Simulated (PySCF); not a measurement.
# How long does PBE0 take for C2H5LiO?

C2H5LiO has 9 atoms, and is taken here as neutral and with spin multiplicity 1. An NMR calculation at the PBE0/pcSseg-2 level (199 basis functions) took 19 s in PySCF, on 1 thread of an Intel Xeon 6975P-C (Granite Rapids). Every run below took under a minute.

Neighbour distances: C–O 1.20 Å, Li–O 1.92 Å, Li–C 1.99 Å, C–H 1.11 Å. TDDFT calculation with polarisability, run with PySCF 2.14.0 (with in-house routines). Settings: def2-SVPD (115 functions); density fitting. CAM-B3LYP (6 singlets and 2 triplets) took 6.0 s on 1 thread of an Intel Xeon 6975P-C (Granite Rapids). Result: lowest singlet excitation 1.68 eV, HOMO–LUMO gap 3.83 eV.

The geometry is the same as above. NMR calculation with field gradients and a triplet excitation, run with PySCF 2.14.0 (with in-house routines). Settings: pcSseg-2 (199 functions); density fitting. PBE0 took 19 s on 1 thread of an Intel Xeon 6975P-C (Granite Rapids). Result: mean C shielding 89.1 ppm, mean H shielding 28.37 ppm, HOMO–LUMO gap 1.33 eV.

Each time is the wall time of a single run on a host shared with other jobs, which makes it rough. Results belong to these settings; their convergence is not shown here.
